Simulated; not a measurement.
C2H5BOSe at 8 levels of theory: results, times and hardware

C2H5BOSe (SMILES CB(O)C=[Se]) has 10 atoms, and is taken here as neutral and with spin multiplicity 1. A run at the CCSD(T)/def2-TZVPP level (242 basis functions) needed 2.9 min, on 4 threads of an Arm Neoverse V2.

Neighbour distances include: C–Se 1.76 Å, B–O 1.35 Å, B–C 1.56 to 1.59 Å, O–H 0.97 Å. Single points, run with an electronic-structure code. Each one ran with 4 threads of an Arm Neoverse V2.

Method     Basis                       Energy (hartree)  Correlation energy (hartree)  HOMO–LUMO gap (eV)  Dipole (D)  Wall time  Notes
PBE-D4     def2-TZVPP (242 functions)  −2580.37843       –                             1.33                1.05        2.5 s      also forces
r²SCAN-D4  def2-TZVPP (242 functions)  −2580.84740       –                             1.57                1.14        4.2 s      also forces
PBE0-D4    def2-TZVPP (242 functions)  −2580.46736       –                             3.31                –           2.5 s
ωB97M-V    def2-TZVPP (242 functions)  −2580.75037       –                             7.57                1.08        10 s       also forces
ωB97X-V    def2-TZVPP (242 functions)  −2580.68061       –                             7.76                –           7.0 s
B2PLYP     def2-TZVPP (242 functions)  −2580.43700       –                             –                   –           6.5 s      13 frozen orbitals
MP2        def2-QZVPP (467 functions)  −2579.49329       −1.29116                      –                   –           25 s       13 frozen orbitals
CCSD(T)    def2-TZVPP (242 functions)  −2579.15851       −1.01179                      –                   –           2.9 min    13 frozen orbitals

On like hardware and at like settings, r²SCAN-D4/def2-TZVPP took about 1.7 times as long as PBE-D4/def2-TZVPP, and ωB97M-V/def2-TZVPP about 4.1 times. No ratio to PBE-D4/def2-TZVPP is drawn for the other higher levels, since the runs differ in settings.

The CCSD(T)/def2-TZVPP run was launched with:
    dft run in.yaml --threads 4 --pin off --events-out ev --progress --plain --max-ram 10444MiB

Each time is the wall time of a single run on a host shared with other jobs, which makes it rough. The times of the program are those of a development build of December 2026. Unless noted, its times include a search for a lower state from other starts. Results belong to these settings; their convergence is not shown here.
